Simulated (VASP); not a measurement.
# Timings for WHSe2: PBE and r²SCAN

The system is a slab of composition WHSe2. A run at the r²SCAN-D3(BJ) level (4 atoms, 9×9×1 k mesh) took 21 min in VASP, with 1 MPI rank on an Intel Xeon.

Cell: 4 atoms, edges of 3.285, 3.285 and 18.869 Å, angles of 90°, 90° and 120°. Single points with forces, stress and populations, run with VASP 6.6.1. Settings: a 9×9×1 k mesh; spin-polarised. Each one ran with 1 MPI rank on an Intel Xeon.
- PBE-D3(BJ) (plane waves to 400 eV with PAW (H, Se, W_sv)): 9.2 min; no gap, largest force 1.257 eV/Å
- r²SCAN-D3(BJ) (plane waves to 440 eV with PAW (H, Se, W_sv)): 21 min; no gap, largest force 1.310 eV/Å

No ratio is drawn from the two times, since the runs differ in settings. The forces show that the atoms are well away from equilibrium. The time of r²SCAN-D3(BJ) includes a first step with PBE, which took 9.9 min.

Each step of the r²SCAN-D3(BJ) run was launched with `mpirun -np 1 vasp_std > vasp.out`.

Each time is the wall time of a single run on a shared host, where other jobs can slow it. The results hold for the settings shown, and need not be converged.
